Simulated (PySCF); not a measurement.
# Timings for C3H7BrSi: TPSS and LC-ωPBE

C3H7BrSi (SMILES C=CC[SiH2]Br) has 12 atoms, and is taken here as neutral and with spin multiplicity 1. A run at the LC-ωPBE/6-311G** level (166 basis functions) finished in 6.9 s in PySCF, on 1 thread of an AMD EPYC 7B13 (Zen 3).

Neighbour distances include: Si–Br 2.22 Å, Si–C 1.90 Å, C–C 1.32 to 1.49 Å, Si–H 1.46 Å. Single points, run with PySCF 2.14.0 (with in-house routines). Settings: density fitting. Each run used 1 thread of an AMD EPYC 7B13 (Zen 3).
- TPSS (def2-TZVP, 220 functions): 27 s; energy −2982.21385 hartree, HOMO–LUMO gap 5.18 eV, dipole 1.76 D
- LC-ωPBE (6-311G**, 166 functions; continuum solvent, dimethylsulfoxide): 6.9 s; energy −2981.67982 hartree, HOMO–LUMO gap 11.88 eV, dipole 2.66 D

No ratio is drawn from the two times, since the runs differ in settings.

Times are wall-clock times, each measured once on a shared host, where other jobs can slow it. The results hold for the settings shown, and need not be converged.
